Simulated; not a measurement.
# Sr2B5H2O11: results and run times by method

The system is a crystal of composition Sr2B5H2O11. A run at the r²SCAN level (20 atoms, 6×6×7 k mesh) finished in 2.7 min, on 1 thread of an Intel Xeon 6975P-C (Granite Rapids).

Cell: 20 atoms, space group C2, edges of 6.561, 6.561 and 6.409 Å, angles of 118.4°, 118.4° and 76.9°, 10.66 Å³ per atom. Single points with forces, stress, populations and field gradients, computed with an electronic-structure code. Settings: a 6×6×7 k mesh; no spin polarisation. Each one ran with 1 thread of an Intel Xeon 6975P-C (Granite Rapids).
- PBE (plane waves to 420 eV with PAW; also fields on a grid): 98 s; no gap, pressure −0.3 GPa, largest force 0.197 eV/Å
- r²SCAN (plane waves to 500 eV with PAW): 2.7 min; no gap, pressure −4.2 GPa, largest force 0.463 eV/Å

No ratio is drawn from the two times, since the runs differ in settings.

The r²SCAN run was launched with `dft run input.yaml --threads 1 --pin off --max-ram 2560MiB --backend cpu --events-out ev --progress --plain --runs-dir out`.

Each time is the wall time of a single run on a host shared with other jobs, which makes it rough. The program was a development build of December 2026, and later builds may differ in speed. Results belong to these settings; their convergence is not shown here.
